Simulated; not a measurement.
# Rb2F3: results and run times by method

Rb2F3 has 5 atoms, and is taken here with a charge of −1 and with spin multiplicity 1. A run at the PBE0-D4/def2-TZVPD level (186 basis functions) finished in 3.2 s, on 4 threads of an Arm Neoverse V2, building on an earlier run.

Neighbour distances: Rb–Rb 3.75 Å, Rb–F 2.48 to 2.67 Å. Single points, run with an electronic-structure code. Settings: def2-TZVPD (186 functions); no search from other starts; core potential; started from an earlier run. Each run used 4 threads of an Arm Neoverse V2.
- PBE-D4: 12 s; energy −347.71771 hartree, HOMO–LUMO gap 0.01 eV
- r²SCAN-D4: 29 s; energy −347.90081 hartree, HOMO–LUMO gap 0.02 eV
- PBE0-D4: 3.2 s; energy −347.69461 hartree, HOMO–LUMO gap 1.09 eV

No ratio to PBE-D4 is drawn for r²SCAN-D4 or PBE0-D4, because of a start from an earlier run. The highest filled level lies above zero in at least one run, where the extra charge is then held only by the finite basis.

The PBE0-D4 run was launched with `dft run in.yaml --threads 4 --pin off --events-out ev --progress --plain --max-ram 3916MiB`.

Times are wall-clock times, each measured once on a host shared with other jobs, which makes it rough. The program was a development build of December 2026, and later builds may differ in speed. Results belong to these settings; their convergence is not shown here.
